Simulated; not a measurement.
# What HF and r²SCAN cost for CH5FSi2

CH5FSi2 (SMILES F[SiH]C[SiH2+]) has 9 atoms, and is taken here with a charge of +1 and with spin multiplicity 2. A run at the r²SCAN-D4/def2-SVP level (89 basis functions) needed 4.5 s, on 1 thread of an Intel Xeon Platinum 8259CL (Cascade Lake).

Neighbour distances: Si–F 1.61 Å, Si–C 1.89 to 1.93 Å, Si–H 1.44 to 1.45 Å, C–H 1.09 to 1.10 Å. Single points, computed with an electronic-structure code. Settings: unrestricted. Each run used 1 thread of an Intel Xeon Platinum 8259CL (Cascade Lake).
- r²SCAN-D4 (def2-SVP, 89 functions; no search from other starts): 4.5 s; energy −719.22522 hartree
- HF (STO-3G, 33 functions): 0.48 s; energy −709.32491 hartree

No ratio is drawn from the two times, since the runs differ in settings.

The r²SCAN-D4/def2-SVP run was launched with `dft run input.yaml --threads 1 --pin off --max-ram 2610MiB --events-out events.jsonl --progress --plain --runs-dir runs`.

Times are wall-clock times, each measured once on a host shared with other jobs, which makes it rough. The times of the program are those of a development build of December 2026. Unless noted, its times include a search for a lower state from other starts. Results belong to these settings; their convergence is not shown here.
